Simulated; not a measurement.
# How long does r²SCAN take for BSiH3F2?

BSiH3F2 has 7 atoms, and is taken here as neutral and with spin multiplicity 1. A run at the r²SCAN-D4/def2-SVP level (75 basis functions) took 2.9 s, on 1 thread of an Intel Xeon at 2.5 GHz (Skylake/Cascade Lake). Every run below took under ten seconds.

Neighbour distances: Si–F 1.61 to 1.62 Å, B–H 1.17 Å. No bond of normal length joins BH3 and SiF2, which come within 2.13 Å. Single points, run with an electronic-structure code. Each run used 1 thread of an Intel Xeon at 2.5 GHz (Skylake/Cascade Lake).
- r²SCAN-D4 (def2-SVP, 75 functions; no search from other starts): 2.9 s; energy −515.45624 hartree, HOMO–LUMO gap 4.64 eV
- HF (STO-3G, 27 functions): 0.37 s; energy −507.78446 hartree

No cost ratio is given, since the runs differ in settings.

The r²SCAN-D4/def2-SVP run was launched with `dft run input.yaml --threads 1 --pin off --max-ram 2610MiB --events-out events.jsonl --progress --plain --runs-dir runs`.

Times are wall-clock times, each measured once on a host shared with other jobs, which makes it rough. The program was a development build of December 2026, and later builds may differ in speed. Unless noted, its times include a search for a lower state from other starts. The results hold for the settings shown, and need not be converged.
